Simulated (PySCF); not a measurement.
Timings for C14H9NO3: PBE, B3LYP and more

C14H9NO3 (SMILES Cc1cc(=O)[nH]c2c1C(=O)c1ccccc1C2=O) has 27 atoms, and is taken here as neutral and with spin multiplicity 1. An NMR calculation at the B3LYP/pcSseg-1 level (351 basis functions) finished in 2.8 min in PySCF, on 1 thread of an Intel Xeon Platinum 8375C (Ice Lake). Every run below took under five minutes.

Neighbour distances include: C–O 1.21 to 1.22 Å, C–N 1.34 to 1.40 Å, C–C 1.36 to 1.49 Å, N–H 1.02 Å. NMR calculations, run with PySCF 2.14.0 (with in-house routines). Settings: pcSseg-1 (351 functions); density fitting. Each run used 1 thread of an Intel Xeon Platinum 8375C (Ice Lake).

Method  Mean C shielding (ppm)  Mean H shielding (ppm)  HOMO–LUMO gap (eV)  Wall time
PBE     46.9                    25.31                   1.79                3.9 min
B3LYP   42.9                    25.44                   3.10                2.8 min
PBE0    48.8                    25.23                   3.44                2.6 min

On like hardware and at like settings, PBE0 took about 0.67 times as long as PBE. A ratio under one can come from fewer iterations or a quieter host.

Each time is the wall time of a single run on a shared host, where other jobs can slow it. Results belong to these settings; their convergence is not shown here.
